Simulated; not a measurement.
# MgGa62O96 at 3 levels of theory: results, times and hardware

The system is a supercell of composition MgGa62O96 with a charge of −4 per cell. A run at the HSE06 level (159 atoms, 1×1×1 k mesh) took 49 s, on one NVIDIA H100 GPU and 4 threads of an AMD EPYC 7R13 (Zen 3). Every run below took under a minute.

Cell: 159 atoms, edges of 12.456, 12.333 and 11.754 Å, angles of 90°, 103.7° and 90°, 11.03 Å³ per atom. Single points with forces, computed with an electronic-structure code. Settings: no spin polarisation. Each one ran with one NVIDIA H100 GPU and 4 threads of an AMD EPYC 7R13 (Zen 3).

| Method | Basis | k mesh | Gap (eV) | Largest force (eV/Å) | Wall time |
| --- | --- | --- | --- | --- | --- |
| PBE | PAW (an earlier set), 420 eV | 1×1×1 shifted | 1.74 | 0.032 | 18 s |
| r²SCAN | PAW (an earlier set), 500 eV | 1×1×1 | 1.47 | 0.501 | 9.8 s |
| HSE06 | PAW (an earlier set), 420 eV | 1×1×1 | 2.54 | 0.658 | 49 s |

No ratio to PBE is drawn for r²SCAN or HSE06, since the runs differ in settings.

Each time is the wall time of a single run on a shared host, where other jobs can slow it. Other jobs may have used the GPU too. The program was a development build of December 2026, and later builds may differ in speed. Gaps lie between the cell's highest filled and lowest empty level on the k mesh. The results hold for the settings shown, and need not be converged.
